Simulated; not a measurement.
# Timings for CH3ClGeSi: HF and r²SCAN

CH3ClGeSi (SMILES [SiH2]=[CH][Ge][Cl]) has 7 atoms, and is taken here as neutral and with spin multiplicity 1. A run at the r²SCAN-D4/def2-SVP level (97 basis functions) took 1.7 s, on 2 threads of an Arm Neoverse V1. Every run below took under ten seconds.

Neighbour distances include: Ge–Cl 2.19 Å, Ge–C 1.98 Å, Si–C 1.77 Å, Si–H 1.46 Å. Single points, computed with an electronic-structure code. Each run used 2 threads of an Arm Neoverse V1.
- r²SCAN-D4 (def2-SVP, 97 functions; no search from other starts): 1.7 s; energy −2865.97547 hartree
- HF (STO-3G, 44 functions): 0.22 s; energy −2831.02404 hartree

No cost ratio is given, since the runs differ in settings.

The r²SCAN-D4/def2-SVP run was launched with `dft run input.yaml --threads 2 --pin off --max-ram 4350MiB --events-out events.jsonl --progress --plain --runs-dir runs`.

Times are wall-clock times, each measured once on a shared host, where other jobs can slow it. The times of the program are those of a development build of December 2026. Unless noted, its times include a search for a lower state from other starts. Results belong to these settings; their convergence is not shown here.
